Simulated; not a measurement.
# The cost of calculations on GaAlBH3

GaAlBH3 has 6 atoms, and is taken here as neutral and with spin multiplicity 1. A run at the r²SCAN-D4/def2-SVP level (79 basis functions) took 2.1 s, on 2 threads of an Intel Xeon at 2.5 GHz (Skylake/Cascade Lake).

Neighbour distances: Ga–Al 2.67 Å, Al–B 2.04 Å, B–H 1.19 to 1.20 Å. No bond of normal length joins GaAlBH2 and H, which come within 2.13 Å. Single points, computed with an electronic-structure code. Hardware for each run: 2 threads of an Intel Xeon at 2.5 GHz (Skylake/Cascade Lake).

| Method | Basis | Energy (hartree) | Wall time | Notes |
| --- | --- | --- | --- | --- |
| r²SCAN-D4 | def2-SVP (79 functions) | −2193.39938 | 2.1 s | no search from other starts |
| HF | STO-3G (35 functions) | −2165.77824 | 1.8 s |  |

No ratio is drawn from the two times, since the runs differ in settings.

The r²SCAN-D4/def2-SVP run was launched with `dft run input.yaml --threads 2 --pin off --max-ram 4350MiB --events-out events.jsonl --progress --plain --runs-dir runs`.

Each time is the wall time of a single run on a host shared with other jobs, which makes it rough. The times of the program are those of a development build of December 2026. Unless noted, its times include a search for a lower state from other starts. Results belong to these settings; their convergence is not shown here.
